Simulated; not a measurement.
# B3Si4 at 3 levels of theory: results, times and hardware

B3Si4 has 7 atoms, and is taken here as neutral and with spin multiplicity 2. A run at the PBE0-D4/def2-TZVPD level (283 basis functions) needed 62 s, on 4 threads of an Arm Neoverse V2. Every run below took under five minutes.

Neighbour distances: Si–Si 2.30 to 2.36 Å, B–Si 1.92 to 2.16 Å, B–B 1.57 to 1.80 Å. Single points, computed with an electronic-structure code. Settings: def2-TZVPD (283 functions); unrestricted; no search from other starts. Hardware for each run: 4 threads of an Arm Neoverse V2.
- PBE-D4 (started from an earlier run): 10 s; energy −1231.76290 hartree
- revPBE-D4 (started from an earlier run): 10 s; energy −1232.23114 hartree
- PBE0-D4: 62 s; energy −1231.85167 hartree

No ratio to PBE-D4 is drawn for PBE0-D4, since the runs differ in settings.

The PBE0-D4 run was launched with `dft run in.yaml --threads 4 --pin off --events-out ev --progress --plain --max-ram 4787MiB`.

Times are wall-clock times, each measured once on a shared host, where other jobs can slow it. The times of the program are those of a development build of December 2026. Results belong to these settings; their convergence is not shown here.
